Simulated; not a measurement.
# What r²SCAN and PBE0 cost for BNH4SClF

BNH4SClF has 9 atoms, and is taken here as neutral and with spin multiplicity 1. A geometry optimisation at the PBE0/def2-SVP level (98 basis functions) took 23 s, on 2 threads of an Arm Neoverse V2. Every run below took under a minute.

Neighbour distances at the start include: B–Cl 1.78 Å, B–F 1.33 Å, B–N 1.39 Å, S–H 1.35 to 1.38 Å. No bond of normal length joins BNH2ClF and H2S, which come within 2.13 Å. Geometry optimisation, run with an electronic-structure code. Settings: def2-SVP (98 functions). PBE0 took 23 s on 2 threads of an Arm Neoverse V2. Result: energy −1039.50623 hartree, dipole 2.63 D.

Neighbour distances at the start include: B–Cl 1.77 Å, B–F 1.32 Å, B–N 1.47 Å, S–H 1.35 to 1.38 Å. No bond of normal length joins BNH2ClF and H2S, which come within 2.27 Å. Geometry optimisation, run with an electronic-structure code. Settings: def2-SVP (98 functions). r²SCAN took 16 s on 4 threads of an Arm Neoverse V2. Result: energy −1039.84376 hartree, dipole 3.36 D.

The PBE0 run was launched with `dft run input.yaml --threads 2 --pin off --max-ram 3072MiB --backend cpu --events-out ev --progress --plain --runs-dir out`.

Times are wall-clock times, each measured once on a host shared with other jobs, which makes it rough. The times of the program are those of a development build of December 2026. Unless noted, its times include a search for a lower state from other starts. The results hold for the settings shown, and need not be converged.
